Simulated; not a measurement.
Timings for ReNF4: PBE, CCSD(T) and more

ReNF4 has 6 atoms, and is taken here with a charge of −2 and with spin multiplicity 1. A run at the CCSD(T)/def2-SVPD level (147 basis functions) finished in 72 s, on 4 threads of an Arm Neoverse V1, building on an earlier run. Every run below took under five minutes.

Neighbour distances: Re–F 2.03 Å, Re–N 1.65 Å. Single points, run with an electronic-structure code. Settings: no search from other starts; core potential; started from an earlier run. Each one ran with 4 threads of an Arm Neoverse V1.

Method     Basis                       Energy (hartree)  Correlation energy (hartree)  HOMO–LUMO gap (eV)  Wall time  Notes
LDA        def2-TZVPD (240 functions)  −529.70504        –                             0.47                1.6 s
PBE-D4     def2-TZVPD (240 functions)  −532.39592        –                             0.23                3.2 s
B97M-V     def2-TZVPD (240 functions)  −532.60443        –                             0.71                13 s
r²SCAN-D4  def2-TZVPD (240 functions)  −532.62167        –                             0.93                6.5 s      also forces
HF         def2-TZVPD (240 functions)  −529.98452        –                             7.47                2.5 s
B3LYP-D4   def2-TZVPD (240 functions)  −532.80907        –                             1.89                4.2 s
PBE0-D4    def2-TZVPD (240 functions)  −532.30680        –                             2.21                4.2 s
MP2        def2-TZVPD (240 functions)  −531.70761        −1.72308                      –                   4.8 s      5 frozen orbitals
RPA@PBE    def2-TZVPD (240 functions)  −532.32004        −2.44955                      –                   11 s       5 frozen orbitals
CCSD(T)    def2-SVPD (147 functions)   −530.84409        −1.40920                      –                   72 s       5 frozen orbitals

No ratio to PBE-D4/def2-TZVPD is drawn for the higher levels, because of different settings or a start from an earlier run. The highest filled level lies above zero in at least one run, where the extra charge is then held only by the finite basis.

The CCSD(T)/def2-SVPD run was launched with:
    dft run in.yaml --threads 4 --pin off --events-out ev --progress --plain --max-ram 3916MiB

Times are wall-clock times, each measured once on a host shared with other jobs, which makes it rough. The program was a development build of December 2026, and later builds may differ in speed. The results hold for the settings shown, and need not be converged.
